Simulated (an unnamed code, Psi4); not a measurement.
The cost of calculations on CH4ClSi

CH4ClSi (SMILES [SiH3][CH+]Cl) has 7 atoms, and is taken here with a charge of +1 and with spin multiplicity 1. A run at the CCSD(T)/def2-TZVPP level (171 basis functions) needed 7.0 s in the unnamed code, on 2 threads of an AMD EPYC 9B45 (Zen 5).

Neighbour distances: C–Cl 1.61 Å, Si–C 1.92 Å, Si–H 1.47 to 1.48 Å, C–H 1.10 Å. Single points, run with the unnamed code. Settings: def2-TZVPP (171 functions). Hardware for each run: 2 threads of an AMD EPYC 9B45 (Zen 5).

Method     Energy (hartree)  Correlation energy (hartree)  HOMO–LUMO gap (eV)  Wall time  Notes
PBE-D4     −789.48354        –                             –                   0.70 s
r²SCAN-D4  −789.78962        –                             –                   1.1 s
B3LYP-D4   −789.92067        –                             –                   0.90 s
PBE0-D4    −789.54957        –                             4.81                0.90 s
ωB97M-V    −789.80076        –                             –                   2.3 s
CCSD(T)    −788.84841        −0.52129                      –                   7.0 s      11 frozen orbitals

With matching settings and hardware, ωB97M-V took about 2.1 times as long as r²SCAN-D4, and CCSD(T) about 6.4 times. No ratio to r²SCAN-D4 is drawn for B3LYP-D4 or PBE0-D4, because of a very short run.

Another geometry was used too. Neighbour distances: C–Cl 1.69 Å, Si–C 1.86 Å, Si–H 1.46 to 1.47 Å, C–H 1.08 Å. Single points, run with Psi4 1.11. Settings: def2-SVPD (103 functions).

Method  Energy (hartree)  Correlation energy (hartree)  HOMO–LUMO gap (eV)  Hardware                         Notes
M06-L   −789.56481        –                             2.59                1 thread, AMD EPYC 7R43 (Zen 3)  also forces
HF      −788.01303        –                             11.74               1 thread, AMD EPYC 9R45 (Zen 5)
PBE0    −789.23632        –                             4.43                1 thread, AMD EPYC 7R43 (Zen 3)  also forces
MP2     −788.38170        −0.36867                      –                   1 thread, AMD EPYC 9R45 (Zen 5)  11 frozen orbitals

The CCSD(T)/def2-TZVPP run was launched with:
    dft run in.yaml --threads 2 --pin off --events-out ev --progress --plain --max-ram 4352MiB

Each time is the wall time of a single run on a shared host, where other jobs can slow it. The times of the unnamed code are those of a development build of December 2026. Unless noted, its times include a search for a lower state from other starts. Results belong to these settings; their convergence is not shown here.
